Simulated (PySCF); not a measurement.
The cost of calculations on BeH3F

BeH3F has 5 atoms, and is taken here as neutral and with spin multiplicity 1. An NMR calculation at the PBE0/pcSseg-3 level (211 basis functions) needed 22 s in PySCF, on 1 thread of an Arm Neoverse N1.

Neighbour distances: Be–F 1.37 Å, Be–H 1.33 Å, H–H 0.75 Å. No bond of normal length joins BeHF and H2, which come within 2.71 Å. TDDFT calculation with polarisability, run with PySCF 2.14.0 (with in-house routines). Settings: def2-TZVPD (89 functions); density fitting. CAM-B3LYP (6 singlets and 2 triplets) took 6.3 s on 1 thread of an Arm Neoverse N1. Result: lowest singlet excitation 8.21 eV, HOMO–LUMO gap 11.50 eV.

The geometry is the same as above. NMR calculation with field gradients, run with PySCF 2.14.0 (with in-house routines). Settings: pcSseg-3 (211 functions); density fitting. PBE0 took 22 s on 1 thread of an Arm Neoverse N1. Result: mean H shielding 26.76 ppm, HOMO–LUMO gap 9.38 eV.

Each time is the wall time of a single run on a host shared with other jobs, which makes it rough. Results belong to these settings; their convergence is not shown here.
